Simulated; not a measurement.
# MnO2: results and run times by method

MnO2 has 3 atoms, and is taken here as neutral and with spin multiplicity 6, which need not be its ground state. A run at the RPA@PBE/def2-TZVP level (107 basis functions) needed 1.6 s, on 4 threads of an Arm Neoverse V1, building on an earlier run. Every run below took under a minute.

Neighbour distances: Mn–O 1.68 Å. Single points, run with an electronic-structure code. Settings: def2-TZVP (107 functions); unrestricted; no search from other starts; started from an earlier run. Each run used 4 threads of an Arm Neoverse V1.

| Method | Energy (hartree) | Correlation energy (hartree) | Wall time | Notes |
| --- | --- | --- | --- | --- |
| PBE-D4 | −1301.07377 | – | 1.1 s |  |
| revPBE-D4 | −1301.31683 | – | 1.1 s |  |
| r²SCAN-D4 | −1301.35349 | – | 2.6 s |  |
| HF | −1299.42971 | – | 3.0 s |  |
| B3LYP-D4 | −1301.45195 | – | 1.6 s |  |
| CAM-B3LYP-D4 | −1301.42360 | – | 3.6 s |  |
| ωB97X-V | −1301.19953 | – | 10 s |  |
| MP2 | −1300.25166 | −0.82194 | 2.5 s | 7 frozen orbitals |
| RPA@PBE | −1300.71139 | −1.44054 | 1.6 s | 7 frozen orbitals |

No ratio to PBE-D4 is drawn for the higher levels, because of a start from an earlier run. ⟨S²⟩ of the unrestricted determinant reaches 9.06, against 8.75 for a pure spin state.

The RPA@PBE run was launched with `dft run in.yaml --threads 4 --pin off --events-out ev --progress --plain --max-ram 3916MiB`.

Times are wall-clock times, each measured once on a shared host, where other jobs can slow it. The program was a development build of December 2026, and later builds may differ in speed. The results hold for the settings shown, and need not be converged.
